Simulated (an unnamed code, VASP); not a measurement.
# The cost of calculations on Hg2TeO4

The system is a crystal of composition Hg2TeO4. A relaxation of cell and atoms at the r²SCAN+rVV10 level (7 atoms, 4×4×8 k mesh) took 38 min in VASP, with 1 MPI rank on an Intel Xeon.

Starting cell: 7 atoms, space group P4/mmm, edges of 5.890, 5.890 and 3.009 Å, angles of 90°, 14.91 Å³ per atom. Relaxation of cell and atoms, computed with VASP 6.6.1. Settings: plane waves to 660 eV with PAW (Hg, O, Te); a 4×4×8 k mesh; no spin polarisation. r²SCAN+rVV10 took 38 min with 1 MPI rank on an Intel Xeon. Result: relaxed volume 14.94 Å³/atom, gap 0.19 eV.

The time of r²SCAN+rVV10 includes a first relaxation with PBE, which took 11 min.

Starting cell: 7 atoms, space group P1, edges of 5.917, 5.848 and 3.012 Å, angles of 89.6°, 90° and 89.9°, 14.89 Å³ per atom. Relaxation of cell and atoms, computed with the unnamed code. Settings: plane waves to 420 eV with PAW; a 4×4×6 k mesh; no spin polarisation; PBEsol. Result: relaxed volume 20.25 Å³/atom, gap 2.16 eV.

Each step of the r²SCAN+rVV10 run was launched with `mpirun -np 1 vasp_std > vasp.out`.

Each time is the wall time of a single run on a host shared with other jobs, which makes it rough. The unnamed code was a development build of December 2026. Gaps are read on the k mesh, which can miss the band edges. Results belong to these settings; their convergence is not shown here.
